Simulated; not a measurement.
# The cost of calculations on NaHSeO4

The system is a periodic cell of composition NaHSeO4. A run at the HSE06 level (14 atoms, 4×4×2 k mesh) took 1.9 min, on one NVIDIA H100 GPU and 2 threads of an AMD EPYC 7R13 (Zen 3).

Cell: 14 atoms, space group P1, edges of 5.100, 5.649 and 6.516 Å, angles of 88.5°, 73.2° and 82.2°, 12.72 Å³ per atom. Single points with forces, stress and bands on a path, computed with an electronic-structure code. Settings: no spin polarisation. Each one ran with one NVIDIA H100 GPU and 2 threads of an AMD EPYC 7R13 (Zen 3).

| Method | Basis | k mesh | Gap (eV) | Pressure (GPa) | Largest force (eV/Å) | Wall time |
| --- | --- | --- | --- | --- | --- | --- |
| PBE | PAW, 420 eV | 6×6×4 | 3.86 | 5.0 | 0.751 | 7.1 s |
| r²SCAN | PAW, 500 eV | 6×6×4 | 4.47 | 0.0 | 0.005 | 57 s |
| HSE06 | PAW, 420 eV | 4×4×2 | 5.80 | −0.7 | 0.469 | 1.9 min |
| PBE0 | PAW, 420 eV | 4×4×2 | 6.57 | −0.7 | 0.472 | 2.0 min |

No ratio to PBE is drawn for r²SCAN, HSE06 or PBE0, since the runs differ in settings.

Starting cell: 14 atoms, space group P1, edges of 5.169, 5.824 and 6.724 Å, angles of 89.3°, 73.4° and 82.5°, 13.73 Å³ per atom. Relaxation of cell and atoms, run with an electronic-structure code. Settings: plane waves to 500 eV with PAW; a 6×4×4 k mesh; no spin polarisation. r²SCAN took 22 s on one NVIDIA H100 GPU and 2 threads of an AMD EPYC 7R13 (Zen 3). Result: relaxed volume 12.72 Å³/atom, gap 4.47 eV.

Each time is the wall time of a single run on a shared host, where other jobs can slow it. Other jobs may have used the GPU too. The program was a development build of December 2026, and later builds may differ in speed. Gaps are read on the k mesh, which can miss the band edges. The results hold for the settings shown, and need not be converged.
